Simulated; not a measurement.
# InSnH4O2Cl at 2 levels of theory: results, times and hardware

InSnH4O2Cl (SMILES [H][O+]=[SnH][In-2]([OH2+])[Cl]) has 9 atoms, and is taken here as neutral and with spin multiplicity 1. A run at the r²SCAN-D4/def2-SVP level (118 basis functions) finished in 1.4 s, on 2 threads of an Intel Xeon 6975P-C (Granite Rapids).

Neighbour distances include: In–Sn 3.09 Å, In–Cl 2.38 Å, Sn–O 2.07 Å, In–O 2.52 Å. Single points, run with an electronic-structure code. Hardware for each run: 2 threads of an Intel Xeon 6975P-C (Granite Rapids).

| Method | Basis | Energy (hartree) | HOMO–LUMO gap (eV) | Wall time | Notes |
| --- | --- | --- | --- | --- | --- |
| r²SCAN-D4 | def2-SVP (118 functions) | −1017.37549 | 2.72 | 1.4 s | no search from other starts; core potential |
| HF | STO-3G (77 functions) | −12250.79351 | – | 0.90 s |  |

No cost ratio is given, since the runs differ in settings.

The r²SCAN-D4/def2-SVP run was launched with `dft run input.yaml --threads 2 --pin off --max-ram 4350MiB --events-out events.jsonl --progress --plain --runs-dir runs`.

Times are wall-clock times, each measured once on a shared host, where other jobs can slow it. The program was a development build of December 2026, and later builds may differ in speed. Unless noted, its times include a search for a lower state from other starts. Results belong to these settings; their convergence is not shown here.
